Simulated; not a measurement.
# C39H30N2: results and run times by method

C39H30N2 (SMILES CN(C)c1ccc(-c2ccc(-c3ccc(-c4ccc(-c5ccc(-c6ccc(C#N)cc6)cc5)cc4)cc3)cc2)cc1) has 71 atoms, and is taken here as neutral and with spin multiplicity 3, which need not be its ground state. A run at the PBE0-D4/def2-SVP level (724 basis functions) finished in 26 s, on one NVIDIA H100 GPU and 2 threads of an AMD EPYC 7R13 (Zen 3). Every run below took under a minute.

Neighbour distances: C–N 1.17 to 1.44 Å, C–C 1.39 to 1.48 Å, C–H 1.09 to 1.11 Å. Single points, computed with an electronic-structure code. Settings: unrestricted; no search from other starts; density fitting. Hardware for each run: one NVIDIA H100 GPU and 2 threads of an AMD EPYC 7R13 (Zen 3).

| Method | Basis | Energy (hartree) | Wall time | Notes |
| --- | --- | --- | --- | --- |
| PBE-D4 | def2-SVP (724 functions) | −1610.56175 | 13 s | started from an earlier run |
| PBEsol-D3(BJ)-ATM | 6-31G* (634 functions) | −1604.85324 | 12 s |  |
| PBE0-D4 | def2-SVP (724 functions) | −1610.68171 | 26 s |  |

No ratio to PBE-D4/def2-SVP is drawn for PBE0-D4/def2-SVP, since the runs differ in settings.

The PBE0-D4/def2-SVP run was launched with `dft run in.yaml --threads 2 --pin off --events-out ev --progress --plain --max-ram 32768MiB --backend cuda --devices 0, --max-vram 18GiB`.

Each time is the wall time of a single run on a shared host, where other jobs can slow it. Other jobs may have used the GPU too. The times of the program are those of a development build of December 2026. The results hold for the settings shown, and need not be converged.
